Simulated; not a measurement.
# Ga2BiN at 3 levels of theory: results, times and hardware

The system is a crystal of composition Ga2BiN. A run at the HSE06 level (8 atoms, 4×4×4 k mesh) finished in 2.0 min, on one NVIDIA H100 GPU and 2 threads of an AMD EPYC 7R13 (Zen 3). Every run below took under five minutes.

Cell: 8 atoms, space group I-42d, edges of 6.441 Å, angles of 129.7°, 129.7° and 73.8°, 19.26 Å³ per atom. Single points with forces, stress and bands on a path, computed with an electronic-structure code. Settings: no spin polarisation.

| Method | Basis | k mesh | Gap (eV) | Pressure (GPa) | Largest force (eV/Å) | Wall time | Hardware |
| --- | --- | --- | --- | --- | --- | --- | --- |
| PBE | PAW, 420 eV | 6×6×6 | none | 3.1 | 0.111 | 20 s | 2 threads, AMD EPYC 7R13 (Zen 3) |
| r²SCAN | PAW, 500 eV | 6×6×6 | none | 0.0 | 0.000 | 22 s | 2 threads, AMD EPYC 7R13 (Zen 3) |
| HSE06 | PAW, 420 eV | 4×4×4 | none | −0.5 | 0.042 | 2.0 min | 1 × NVIDIA H100 + 2 threads, AMD EPYC 7R13 (Zen 3) |

No ratio to PBE is drawn for r²SCAN or HSE06, since the runs differ in hardware or settings.

Starting cell: 8 atoms, space group I-42d, edges of 6.481 Å, angles of 129°, 129° and 75°, 20.00 Å³ per atom. Relaxation of cell and atoms, run with an electronic-structure code. Further output: fields on a grid. Settings: plane waves to 500 eV with PAW; a 6×6×6 k mesh; no spin polarisation. r²SCAN took 97 s on 2 threads of an AMD EPYC 7R13 (Zen 3). Result: relaxed volume 19.26 Å³/atom, no gap.

The r²SCAN (relaxation) run was launched with `dft run input.yaml --threads 2 --pin off --max-ram 29491MiB --backend cpu --events-out ev --progress --plain --runs-dir out`.

Times are wall-clock times, each measured once on a host shared with other jobs, which makes it rough. Other jobs may have used the GPU too. The program was a development build of December 2026, and later builds may differ in speed. The results hold for the settings shown, and need not be converged.
